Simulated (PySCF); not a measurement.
# C3H11NSi2: results and run times by method

C3H11NSi2 has 17 atoms, and is taken here as neutral and with spin multiplicity 1. An NMR calculation at the PBE0/pcSseg-1 level (171 basis functions) finished in 25 s in PySCF, on 1 thread of an Intel Xeon Platinum 8488C (Sapphire Rapids). Every run below took under five minutes.

Neighbour distances include: Si–Si 2.77 Å, Si–C 1.92 to 1.93 Å, C–N 1.45 to 1.46 Å, Si–H 1.46 to 1.47 Å. NMR calculations with field gradients, computed with PySCF 2.14.0 (with in-house routines). Settings: density fitting. Each run used 1 thread of an Intel Xeon Platinum 8488C (Sapphire Rapids).

| Method | Basis | Mean C shielding (ppm) | Mean H shielding (ppm) | HOMO–LUMO gap (eV) | Wall time | Notes |
| --- | --- | --- | --- | --- | --- | --- |
| KT3 | 6-311+G(2d,p) (244 functions) | 161.9 | 29.10 | 3.82 | 64 s | also a triplet excitation |
| PBE0 | pcSseg-1 (171 functions) | 160.5 | 28.96 | 6.08 | 25 s |  |

No cost ratio is given, since the runs differ in settings.

Each time is the wall time of a single run on a shared host, where other jobs can slow it. Results belong to these settings; their convergence is not shown here.
